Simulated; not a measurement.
Timings for SiHTeO2F: HF and r²SCAN

SiHTeO2F (SMILES O=[Si-](=O)[TeH+]F) has 6 atoms, and is taken here as neutral and with spin multiplicity 1. A run at the r²SCAN-D4/def2-SVP level (91 basis functions) needed 2.3 s, on 1 thread of an Arm Neoverse V2. Every run below took under ten seconds.

Neighbour distances: Si–Te 2.90 Å, Te–F 2.00 Å, Si–O 1.49 to 1.50 Å, Te–H 1.63 Å. Single points, computed with an electronic-structure code. Each run used 1 thread of an Arm Neoverse V2.

Method     Basis                    Energy (hartree)  Wall time  Notes
r²SCAN-D4  def2-SVP (91 functions)  −808.06263        2.3 s      no search from other starts; core potential
HF         STO-3G (52 functions)    −7078.81418       0.70 s

No ratio is drawn from the two times, since the runs differ in settings.

The r²SCAN-D4/def2-SVP run was launched with:
    dft run input.yaml --threads 1 --pin off --max-ram 2610MiB --events-out events.jsonl --progress --plain --runs-dir runs

Times are wall-clock times, each measured once on a host shared with other jobs, which makes it rough. The times of the program are those of a development build of December 2026. Unless noted, its times include a search for a lower state from other starts. The results hold for the settings shown, and need not be converged.
